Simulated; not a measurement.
# What PBE and HSE06 cost for Ga3BSb4

The system is a crystal of composition Ga3BSb4. A run at the HSE06 level (8 atoms, 4×2×4 k mesh) finished in 4.0 min, on 4 threads of an Arm Neoverse V1.

Cell: 8 atoms, space group Pmm2, edges of 4.166, 8.365 and 5.934 Å, angles of 90°, 25.85 Å³ per atom. Single points with forces, stress and bands on a path, computed with an electronic-structure code. Settings: no spin polarisation. Hardware for each run: 4 threads of an Arm Neoverse V1.

| Method | Basis | k mesh | Gap (eV) | Pressure (GPa) | Largest force (eV/Å) | Wall time | Notes |
| --- | --- | --- | --- | --- | --- | --- | --- |
| PBE | PAW, 420 eV | 6×4×4 | none | 1.8 | 0.216 | 37 s |  |
| r²SCAN | PAW, 500 eV | 6×4×4 | 0.18 | 0.0 | 0.004 | 32 s | also fields on a grid |
| HSE06 | PAW, 420 eV | 4×2×4 | 0.56 | 0.0 | 0.168 | 4.0 min |  |

No ratio to PBE is drawn for r²SCAN or HSE06, since the runs differ in settings.

Starting cell: 8 atoms, space group Pmm2, edges of 4.205, 8.460 and 6.004 Å, angles of 90°, 26.70 Å³ per atom. Relaxation of cell and atoms, run with an electronic-structure code. Settings: plane waves to 500 eV with PAW; a 6×4×4 k mesh; no spin polarisation. r²SCAN took 2.1 min on 4 threads of an Arm Neoverse V1. Result: relaxed volume 25.85 Å³/atom, gap 0.18 eV.

The HSE06 run was launched with `dft run input.yaml --threads 4 --pin off --max-ram 6451MiB --backend cpu --events-out ev --progress --plain --runs-dir out`.

Times are wall-clock times, each measured once on a host shared with other jobs, which makes it rough. The program was a development build of December 2026, and later builds may differ in speed. Gaps are read on the k mesh, which can miss the band edges. Results belong to these settings; their convergence is not shown here.
